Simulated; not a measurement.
# CH2AlSeSi at 2 levels of theory: results, times and hardware

CH2AlSeSi (SMILES [CH2]1[Al][Se][Si]1) has 6 atoms, and is taken here as neutral and with spin multiplicity 2. A run at the r²SCAN-D4/def2-SVP level (92 basis functions) needed 3.9 s, on 2 threads of an Arm Neoverse V2. Every run below took under ten seconds.

Neighbour distances include: Si–Se 2.37 Å, Al–Se 2.38 Å, Si–C 1.93 Å, Al–C 2.04 Å. Single points, computed with an electronic-structure code. Settings: unrestricted. Hardware for each run: 2 threads of an Arm Neoverse V2.

| Method | Basis | Energy (hartree) | Wall time | Notes |
| --- | --- | --- | --- | --- |
| r²SCAN-D4 | def2-SVP (92 functions) | −2972.22270 | 3.9 s | no search from other starts |
| HF | STO-3G (43 functions) | −2936.74052 | 0.72 s |  |

No ratio is drawn from the two times, since the runs differ in settings.

The r²SCAN-D4/def2-SVP run was launched with `dft run input.yaml --threads 2 --pin off --max-ram 4350MiB --events-out events.jsonl --progress --plain --runs-dir runs`.

Each time is the wall time of a single run on a shared host, where other jobs can slow it. The program was a development build of December 2026, and later builds may differ in speed. Unless noted, its times include a search for a lower state from other starts. The results hold for the settings shown, and need not be converged.
